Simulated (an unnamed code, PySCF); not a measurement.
# The cost of calculations on C6H7NO

C6H7NO (SMILES COc1ccncc1) has 15 atoms, and is taken here as neutral and with spin multiplicity 1. A run at the MP2/def2-TZVPP level (346 basis functions) finished in 45 s in the unnamed code, on 2 threads of an Intel Xeon at 2.5 GHz (Skylake/Cascade Lake).

Neighbour distances: C–O 1.34 to 1.41 Å, C–N 1.32 to 1.33 Å, C–C 1.38 to 1.39 Å, C–H 1.08 to 1.09 Å. NMR calculations, run with PySCF 2.14.0 (with in-house routines). Settings: pcSseg-2 (386 functions); density fitting. Hardware for each run: 2 threads of an AMD EPYC.

| Method | Mean C shielding (ppm) | Mean H shielding (ppm) | HOMO–LUMO gap (eV) | Notes |
| --- | --- | --- | --- | --- |
| KT3 | 61.4 | 25.66 | 4.72 |  |
| B97-2 | 56.1 | 25.55 | 6.52 |  |
| PBE0 | 54.3 | 25.40 | 6.80 | also field gradients |
| ωB97X-D | 53.0 | 25.50 | 10.32 |  |

Another geometry was used too. Neighbour distances: C–O 1.35 to 1.41 Å, C–N 1.33 to 1.34 Å, C–C 1.39 to 1.41 Å, C–H 1.09 to 1.10 Å. Single points, computed with the unnamed code. Each run used 2 threads of an Intel Xeon at 2.5 GHz (Skylake/Cascade Lake).

| Method | Basis | Energy (hartree) | Correlation energy (hartree) | Wall time | Notes |
| --- | --- | --- | --- | --- | --- |
| MP2 | def2-TZVPP (346 functions) | −362.09955 | −1.38546 | 45 s | 8 frozen orbitals |
| CCSD(T) | def2-SVP (147 functions) | −361.52941 | −1.22221 | 1.7 min | 8 frozen orbitals |

No ratio is drawn from the two times, since the runs differ in settings.

Another geometry was used too. Neighbour distances: C–O 1.35 to 1.41 Å, C–N 1.32 Å, C–C 1.38 to 1.40 Å, C–H 1.08 to 1.09 Å. Single point, computed with the unnamed code. Settings: def2-SVP (147 functions); no search from other starts. r²SCAN-D4 took 6.3 s on 2 threads of an Intel Xeon at 2.5 GHz (Skylake/Cascade Lake). Result: energy −362.33822 hartree, HOMO–LUMO gap 4.78 eV.

The MP2/def2-TZVPP run was launched with `dft run input.yaml --threads 2 --pin off --max-ram 5220MiB --events-out events.jsonl --progress --plain --runs-dir runs`.

Each time is the wall time of a single run on a host shared with other jobs, which makes it rough. The unnamed code was a development build of December 2026, and later builds may differ in speed. Unless noted, its times include a search for a lower state from other starts. Results belong to these settings; their convergence is not shown here.
